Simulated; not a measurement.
# C10H12NiP2 at 5 levels of theory: results, times and hardware

C10H12NiP2 has 25 atoms, and is taken here as neutral and with spin multiplicity 3, which need not be its ground state. A run at the MP2/def2-SVP level (267 basis functions) took 29 s, on 6 threads of an Intel Xeon at 2.7 GHz, building on an earlier run. Every run below took under a minute.

Neighbour distances include: Ni–P 2.16 Å, C–P 1.76 Å, C–C 1.39 to 1.41 Å, Ni–H 1.65 Å. Single points, run with an electronic-structure code. Settings: unrestricted; no search from other starts. Each run used 6 threads of an Intel Xeon at 2.7 GHz.

| Method | Basis | Energy (hartree) | Correlation energy (hartree) | Wall time | Notes |
| --- | --- | --- | --- | --- | --- |
| PBE-D4 | def2-SVP (267 functions) | −2577.54724 | – | 10 s | started from an earlier run |
| r²SCAN-D4 | def2-SVP (267 functions) | −2578.29052 | – | 36 s | started from an earlier run |
| HF | STO-3G (98 functions) | −2544.78265 | – | 10 s |  |
| PBE0-D4 | def2-SVP (267 functions) | −2577.62390 | – | 21 s | started from an earlier run |
| MP2 | def2-SVP (267 functions) | −2575.06286 | −1.92199 | 29 s | 25 frozen orbitals; started from an earlier run |

No ratio to PBE-D4/def2-SVP is drawn for r²SCAN-D4/def2-SVP, PBE0-D4/def2-SVP or MP2/def2-SVP, because of a start from an earlier run. ⟨S²⟩ of the unrestricted determinant reaches 5.37, against 2.00 for a pure spin state.

The MP2/def2-SVP run was launched with `dft run in.yaml --threads 6 --pin off --events-out ev --progress --plain --max-ram 7833MiB`.

Times are wall-clock times, each measured once on a shared host, where other jobs can slow it. The times of the program are those of a development build of December 2026. Results belong to these settings; their convergence is not shown here.
